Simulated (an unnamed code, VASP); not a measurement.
Rb2MoS4: results and run times by method

The system is a periodic cell of composition Rb2MoS4. A run at the r²SCAN level (28 atoms, 3×4×3 k mesh) took 6.5 min in VASP, on one NVIDIA H100 GPU and 4 MPI ranks on an AMD EPYC 7R13 (Zen 3).

Cell: 28 atoms, space group Pnma, edges of 9.660, 7.035 and 12.436 Å, angles of 90°, 30.18 Å³ per atom. Single point with forces, stress and field gradients, run with VASP 6.6.1. Settings: plane waves to 440 eV with PAW (Mo_sv, Rb_sv, S); a 3×4×3 k mesh; no spin polarisation. r²SCAN took 6.5 min on one NVIDIA H100 GPU and 4 MPI ranks on an AMD EPYC 7R13 (Zen 3). Result: gap 1.76 eV, pressure −0.1 GPa, largest force 0.236 eV/Å.

The time of r²SCAN includes a first step with PBE, which took 3.3 min. A busy host probably lengthened the run of r²SCAN.

Starting cell: 28 atoms, space group Pnma, edges of 9.660, 7.035 and 12.436 Å, angles of 90°, 30.18 Å³ per atom. Relaxation of the atoms, computed with the unnamed code. Further output: populations and field gradients. Settings: plane waves to 420 eV with PAW; a 3×4×3 k mesh; no spin polarisation; PBE. Result: gap 1.54 eV.

Each step of the r²SCAN run was launched with:
    mpirun -np 4 vasp_std > vasp.out

Times are wall-clock times, each measured once on a host shared with other jobs, which makes it rough. Other jobs may have used the GPU too. The unnamed code was a development build of December 2026. Gaps are read on the k mesh, which can miss the band edges. Results belong to these settings; their convergence is not shown here.
